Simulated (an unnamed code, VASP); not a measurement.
# Timings for Ti2Sn: r²SCAN

The system is a crystal of composition Ti2Sn. A run at the r²SCAN level (6 atoms, 8×8×4 k mesh) needed 41 s in the unnamed code, on 1 thread of an Arm Neoverse V1.

Starting cell: 6 atoms, space group P4/nmm, edges of 3.981, 3.981 and 7.387 Å, angles of 90°, 19.51 Å³ per atom. Relaxation of cell and atoms, computed with VASP 6.6.1. Settings: plane waves to 520 eV with PAW (Sn_d, Ti_sv); a 4×4×3 k mesh; no spin polarisation; PBE with 2 MPI ranks on an Intel Xeon Platinum 8488C (Sapphire Rapids). Result: relaxed volume 19.31 Å³/atom, no gap.

Another cell: 6 atoms, space group P4/nmm, edges of 3.962, 3.962 and 7.409 Å, angles of 90°, 19.38 Å³ per atom. Single point with forces and stress, computed with the unnamed code. Settings: plane waves to 500 eV with PAW; an 8×8×4 k mesh; no spin polarisation. r²SCAN took 41 s on 1 thread of an Arm Neoverse V1. Result: no gap, pressure −1.3 GPa, largest force 0.054 eV/Å.

The r²SCAN run was launched with `dft run input.yaml --threads 1 --pin off --max-ram 2560MiB --backend cpu --events-out ev --progress --plain --runs-dir out`.

Times are wall-clock times, each measured once on a host shared with other jobs, which makes it rough. The unnamed code was a development build of December 2026, and later builds may differ in speed. Results belong to these settings; their convergence is not shown here.
